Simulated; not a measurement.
# The cost of calculations on ZrCl2

ZrCl2 has 3 atoms, and is taken here as neutral and with spin multiplicity 3, which need not be its ground state. A run at the CCSDT(Q)/def2-SVP level (67 basis functions) finished in 63 s, on one NVIDIA H100 GPU and 2 threads of an AMD EPYC 7R13 (Zen 3). Every run below took under five minutes.

Neighbour distances: Zr–Cl 2.54 Å. Single points, computed with an electronic-structure code. Settings: def2-SVP (67 functions); unrestricted; core potential.

| Method | Energy (hartree) | Correlation energy (hartree) | Wall time | Hardware | Notes |
| --- | --- | --- | --- | --- | --- |
| PBE | −966.76837 | – | 44 s | 1 thread, AMD EPYC 7R13 (Zen 3) |  |
| r²SCAN | −967.10228 | – | 72 s | 1 thread, AMD EPYC 7R13 (Zen 3) |  |
| HF | −965.24327 | – | 19 s | 1 thread, AMD EPYC 7R13 (Zen 3) |  |
| B3LYP | −967.17250 | – | 22 s | 1 thread, AMD EPYC 7R13 (Zen 3) |  |
| PBE0 | −966.81738 | – | 25 s | 1 thread, AMD EPYC 7R13 (Zen 3) |  |
| ωB97M-V | −967.00250 | – | 2.5 min | 1 thread, AMD EPYC 7R13 (Zen 3) |  |
| B2PLYP | −966.66945 | – | 55 s | 1 thread, AMD EPYC 7R13 (Zen 3) | 14 frozen orbitals |
| RPA@PBE | −965.76011 | −0.56695 | 58 s | 1 thread, AMD EPYC 7R13 (Zen 3) | 14 frozen orbitals |
| CCSD(T) | −965.59873 | −0.35546 | 2.4 min | 1 thread, AMD EPYC 7R13 (Zen 3) | 14 frozen orbitals |
| CCSDT(Q) | −965.60183 | −0.35856 | 63 s | 1 × NVIDIA H100 + 2 threads, AMD EPYC 7R13 (Zen 3) | 14 frozen orbitals |

No ratio to PBE is drawn for the higher levels, because of different hardware or searches for a lower state. CCSDT(Q) lies 3.10 millihartree below CCSD(T). The T1 diagnostic reaches 0.050, so coupled cluster is less dependable here than usual.

The CCSDT(Q) run was launched with `dft run in.yaml --threads 2 --pin off --events-out ev --progress --plain --max-ram 24576MiB --backend cuda --devices 0, --max-vram 18GiB`.

Times are wall-clock times, each measured once on a shared host, where other jobs can slow it. Other jobs may have used the GPU too. The program was a development build of December 2026, and later builds may differ in speed. Unless noted, its times include a search for a lower state from other starts. The results hold for the settings shown, and need not be converged.
